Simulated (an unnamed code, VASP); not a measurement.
# The cost of calculations on CuSi23O47

The system is a supercell of composition CuSi23O47. A run at the HSE06 level (71 atoms, 1×1×1 k mesh) needed 6.0 min in the unnamed code, on 8 threads of an AMD EPYC 7R43 (Zen 3), building on an earlier run.

Cell: 71 atoms, edges of 10.042, 10.042 and 11.019 Å, angles of 90°, 90° and 120°, 13.55 Å³ per atom. Single points with forces, run with the unnamed code. Settings: a 1×1×1 k mesh; spin-polarised; total moment held. Each run used 8 threads of an AMD EPYC 7R43 (Zen 3).

| Method | Basis | Gap (eV) | Largest force (eV/Å) | Net moment (μB) | Wall time | Notes |
| --- | --- | --- | --- | --- | --- | --- |
| PBE | PAW (an earlier set), 420 eV | 0.91 | 0.005 | 1.00 | 8.1 s | started from an earlier run |
| r²SCAN | PAW (an earlier set), 500 eV | 1.71 | 0.515 | 1.00 | 46 s |  |
| HSE06 | PAW (an earlier set), 420 eV | 4.13 | 0.758 | 1.00 | 6.0 min | started from an earlier run; also populations, field gradients and analysis of states |

No ratio to PBE is drawn for r²SCAN or HSE06, since the runs differ in settings. From PBE to HSE06 the gap goes from 0.91 to 4.13 eV.

The cell is the same as above. Single points with forces, stress and populations, computed with VASP 6.6.1. Settings: a 1×1×1 k mesh; spin-polarised; total moment held.

| Method | Basis | Pressure (GPa) | Largest force (eV/Å) | Net moment (μB) | Hardware |
| --- | --- | --- | --- | --- | --- |
| PBE | PAW (Cu, O, Si), 520 eV | 0.1 | 0.098 | 1.00 | 1 MPI rank, Intel Xeon |
| r²SCAN | PAW (Cu, O, Si), 580 eV | −5.1 | 0.443 | 1.00 | 1 × NVIDIA H100 + 4 MPI ranks, AMD EPYC 7R13 (Zen 3) |

The HSE06 run was launched with `dft run input.yaml --threads 8 --pin off --max-ram 19783MiB --backend cpu --events-out ev --progress --plain --runs-dir out`.

Times are wall-clock times, each measured once on a shared host, where other jobs can slow it. The unnamed code was a development build of December 2026, and later builds may differ in speed. With spin, its times can include a search for a lower state. Gaps lie between the cell's highest filled and lowest empty level on the k mesh. The 1×1×1 mesh is coarse, and a denser one would cost more. The results hold for the settings shown, and need not be converged.
